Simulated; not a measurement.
TiZnN3H7S2: results and run times by method

TiZnN3H7S2 has 14 atoms, and is taken here as neutral and with spin multiplicity 1. A run at the CCSD(T)/def2-TZVPP level (403 basis functions) needed 28 s, on one NVIDIA H100 GPU and 4 threads of an AMD EPYC 7R13 (Zen 3). Every run below took under a minute.

Neighbour distances include: Ti–Zn 2.84 Å, Zn–S 2.19 to 2.28 Å, Ti–S 2.21 Å, Zn–N 2.09 Å. The geometry need not be a minimum. Single points, computed with an electronic-structure code. Each one ran with one NVIDIA H100 GPU and 4 threads of an AMD EPYC 7R13 (Zen 3).

Method     Basis                       Energy (hartree)  Correlation energy (hartree)  HOMO–LUMO gap (eV)  Wall time  Notes
LDA        def2-TZVPP (403 functions)  −3585.06342       –                             –                   4.8 s
PBE-D4     def2-TZVPP (403 functions)  −3593.06745       –                             –                   5.5 s
B97M-V     def2-TZVPP (403 functions)  −3593.27299       –                             –                   6.0 s
r²SCAN-D4  def2-TZVPP (403 functions)  −3593.90042       –                             –                   6.0 s
B3LYP-D4   def2-TZVPP (403 functions)  −3594.19627       –                             –                   3.8 s
PBE0-D4    def2-TZVPP (403 functions)  −3593.15721       –                             4.92                6.0 s
ωB97M-V    def2-TZVPP (403 functions)  −3593.79280       –                             –                   5.5 s
B2PLYP     def2-TZVPP (403 functions)  −3593.24419       –                             –                   4.9 s      27 frozen orbitals
MP2        def2-QZVPP (714 functions)  −3591.21211       −2.11110                      –                   9.5 s      27 frozen orbitals
RPA@PBE    def2-TZVPP (403 functions)  −3591.78935       −2.93903                      –                   6.5 s      27 frozen orbitals
CCSD(T)    def2-TZVPP (403 functions)  −3591.05767       −2.04392                      –                   28 s       27 frozen orbitals

No ratio to PBE-D4/def2-TZVPP is drawn for the higher levels, because of different settings or a GPU on a shared host.

The CCSD(T)/def2-TZVPP run was launched with:
    dft run in.yaml --threads 4 --pin off --events-out ev --progress --plain --max-ram 66560MiB --backend cuda --devices 0, --max-vram 37GiB

Times are wall-clock times, each measured once on a shared host, where other jobs can slow it. Other jobs may have used the GPU too. The times of the program are those of a development build of December 2026. Unless noted, its times include a search for a lower state from other starts. The results hold for the settings shown, and need not be converged.
